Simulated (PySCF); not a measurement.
# C5H7PSe: results and run times by method

C5H7PSe (SMILES C=CCP1(=[Se])C=C1) has 14 atoms, and is taken here as neutral and with spin multiplicity 1. A TDDFT calculation at the PBE0/def2-SVPD level (221 basis functions) needed 34 s in PySCF, on 1 thread of an Intel Xeon Platinum 8488C (Sapphire Rapids).

Neighbour distances: P–Se 2.09 Å, C–P 1.81 to 1.85 Å, C–C 1.32 to 1.49 Å, C–H 1.07 to 1.10 Å. TDDFT calculation with polarisability, computed with PySCF 2.14.0 (with in-house routines). Settings: def2-SVPD (221 functions); density fitting. PBE0 (6 singlets and 2 triplets) took 34 s on 1 thread of an Intel Xeon Platinum 8488C (Sapphire Rapids). Result: lowest singlet excitation 3.84 eV, HOMO–LUMO gap 4.99 eV.

Another geometry was used too. Neighbour distances: P–Se 2.09 Å, C–P 1.78 to 1.83 Å, C–C 1.33 to 1.50 Å, C–H 1.09 to 1.10 Å. TDDFT calculation with polarisability, computed with PySCF 2.14.0 (with in-house routines). Settings: def2-SVPD (221 functions); density fitting; continuum solvent, dimethylsulfoxide. CAM-B3LYP (6 singlets) took 46 s on 1 thread of an Arm Neoverse V2. Result: lowest singlet excitation 4.79 eV, HOMO–LUMO gap 7.90 eV.

Each time is the wall time of a single run on a shared host, where other jobs can slow it. Results belong to these settings; their convergence is not shown here.
